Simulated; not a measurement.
# What HF and r²SCAN cost for ZnGaSi2H3

ZnGaSi2H3 has 7 atoms, and is taken here as neutral and with spin multiplicity 1. A run at the r²SCAN-D4/def2-SVP level (114 basis functions) needed 1.7 s, on 2 threads of an Intel Xeon 6975P-C (Granite Rapids).

Neighbour distances include: Zn–Ga 2.66 Å, Ga–Si 2.45 to 2.57 Å, Si–Si 2.40 Å, Ga–H 1.86 Å. Single points, run with an electronic-structure code. Each run used 2 threads of an Intel Xeon 6975P-C (Granite Rapids).
- r²SCAN-D4 (def2-SVP, 114 functions; no search from other starts): 1.7 s; energy −4284.16102 hartree, HOMO–LUMO gap 0.53 eV
- HF (STO-3G, 57 functions): 2.7 s; energy −4230.86342 hartree

No cost ratio is given, since the runs differ in settings.

The r²SCAN-D4/def2-SVP run was launched with `dft run input.yaml --threads 2 --pin off --max-ram 4350MiB --events-out events.jsonl --progress --plain --runs-dir runs`.

Each time is the wall time of a single run on a host shared with other jobs, which makes it rough. The program was a development build of December 2026, and later builds may differ in speed. Unless noted, its times include a search for a lower state from other starts. The results hold for the settings shown, and need not be converged.
